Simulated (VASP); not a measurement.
# CoO at 2 levels of theory: results, times and hardware

The system is a periodic cell of composition CoO. A run at the r²SCAN level (2 atoms, 15×15×15 k mesh) took 15 min in VASP, with 1 MPI rank on an AMD EPYC (Zen 5).

Cell: 2 atoms, edges of 2.998 Å, angles of 119.6°, 119.6° and 90.7°, 9.58 Å³ per atom. Single points with forces, stress, populations and field gradients, run with VASP 6.6.1. Settings: a 15×15×15 k mesh; spin-polarised.
- PBE+U (plane waves to 520 eV with PAW (Co_sv, O); U = 3.4 eV on Co): 6.2 min with 1 MPI rank on an Intel Xeon Platinum 8259CL (Cascade Lake); no gap, pressure 0.2 GPa, net moment 3.00 μB
- r²SCAN (plane waves to 580 eV with PAW (Co, O)): 15 min with 1 MPI rank on an AMD EPYC (Zen 5); no gap, pressure −5.0 GPa, net moment 3.00 μB

No cost ratio is given, since the runs differ in hardware and settings. The time of r²SCAN includes a first step with PBE, which took 2.8 min.

Each step of the r²SCAN run was launched with `mpirun -np 1 vasp_std > vasp.out`.

Times are wall-clock times, each measured once on a host shared with other jobs, which makes it rough. Results belong to these settings; their convergence is not shown here.
